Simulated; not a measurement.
What PBE and PBE0 cost for C7H18N4STi

C7H18N4STi has 31 atoms, and is taken here with a charge of −1 and with spin multiplicity 2. A run at the PBE0-D4/def2-TZVP level (531 basis functions) needed 3.4 s, on one NVIDIA H100 GPU and 2 threads of an AMD EPYC 7R13 (Zen 3), building on an earlier run. Every run below took under ten seconds.

Neighbour distances: Ti–N 1.96 to 2.03 Å, C–S 1.62 Å, C–N 1.21 to 1.44 Å, C–H 1.11 to 1.13 Å. Single points, computed with an electronic-structure code. Settings: def2-TZVP (531 functions); unrestricted; no search from other starts; density fitting; started from an earlier run. Each one ran with one NVIDIA H100 GPU and 2 threads of an AMD EPYC 7R13 (Zen 3).

Method   Energy (hartree)  Wall time
PBE-D4   −1743.60666       3.3 s
PBE0-D4  −1743.68488       3.4 s

No cost ratio is given, because of a start from an earlier run. The highest filled level lies above zero in at least one run, where the extra charge is then held only by the finite basis.

The PBE0-D4 run was launched with:
    dft run in.yaml --threads 2 --pin off --events-out ev --progress --plain --max-ram 31744MiB --backend cuda --devices 0, --max-vram 18GiB

Times are wall-clock times, each measured once on a host shared with other jobs, which makes it rough. Other jobs may have used the GPU too. The times of the program are those of a development build of December 2026. The results hold for the settings shown, and need not be converged.
